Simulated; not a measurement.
# C6H3Li3: results and run times by method

C6H3Li3 has 12 atoms, and is taken here as neutral and with spin multiplicity 1. A run at the CCSD(T)/def2-SVP level (126 basis functions) needed 18 s, on 2 threads of an Intel Xeon Platinum 8488C (Sapphire Rapids). Every run below took under a minute.

Neighbour distances include: C–C 1.22 to 1.38 Å, Li–C 2.01 to 2.38 Å, Li–Li 2.86 to 3.05 Å, C–H 1.07 to 1.08 Å. Single points, computed with an electronic-structure code. Each run used 2 threads of an Intel Xeon Platinum 8488C (Sapphire Rapids).

| Method | Basis | Energy (hartree) | Correlation energy (hartree) | HOMO–LUMO gap (eV) | Dipole (D) | Wall time | Notes |
| --- | --- | --- | --- | --- | --- | --- | --- |
| PBE0 | def2-SVPD (180 functions) | −252.36832 | – | 5.87 | 1.10 | 5.4 s | also forces |
| MP2 | def2-TZVPP (285 functions) | −252.34106 | −1.04370 | – | – | 7.5 s | 6 frozen orbitals |
| CCSD(T) | def2-SVP (126 functions) | −251.88301 | −0.86499 | – | – | 18 s | 6 frozen orbitals |

No ratio to PBE0/def2-SVPD is drawn for MP2/def2-TZVPP or CCSD(T)/def2-SVP, since the runs differ in settings.

The CCSD(T)/def2-SVP run was launched with `dft run input.yaml --threads 2 --pin off --max-ram 4350MiB --events-out events.jsonl --progress --plain --runs-dir runs`.

Each time is the wall time of a single run on a shared host, where other jobs can slow it. The program was a development build of December 2026, and later builds may differ in speed. Unless noted, its times include a search for a lower state from other starts. The results hold for the settings shown, and need not be converged.
